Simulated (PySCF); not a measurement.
# How long does r²SCAN take for C7H11DyO2?

C7H11DyO2 has 21 atoms, and is taken here as neutral and with spin multiplicity 1. A run at the r²SCAN level (214 basis functions) took 29 s in PySCF, on 4 threads of an Arm Neoverse V2, building on an earlier run. Every run below took under a minute.

Neighbour distances include: Dy–O 2.05 Å, Dy–C 2.68 to 2.70 Å, C–O 1.38 Å, C–C 1.41 to 1.42 Å. Single points with forces, run with PySCF 2.14.0. Settings: Dy lcecp-1-SVP with ECP55, C def2-SVP, H def2-SVP, O def2-SVP (214 functions); density fitting; 9 f electrons in the core, outside the multiplicity; started from an earlier run. Each run used 4 threads of an Arm Neoverse V2.

| Method | Energy (hartree) | HOMO–LUMO gap (eV) | Dipole (D) | Wall time |
| --- | --- | --- | --- | --- |
| BP86 | −460.76921 | 3.43 | 0.44 | 20 s |
| r²SCAN | −460.48980 | 3.90 | 0.45 | 29 s |

No ratio is drawn from the two times, because of a start from an earlier run.

The r²SCAN run was launched with `OMP_NUM_THREADS=4 python run.py`.

Each time is the wall time of a single run on a shared host, where other jobs can slow it. Results belong to these settings; their convergence is not shown here.
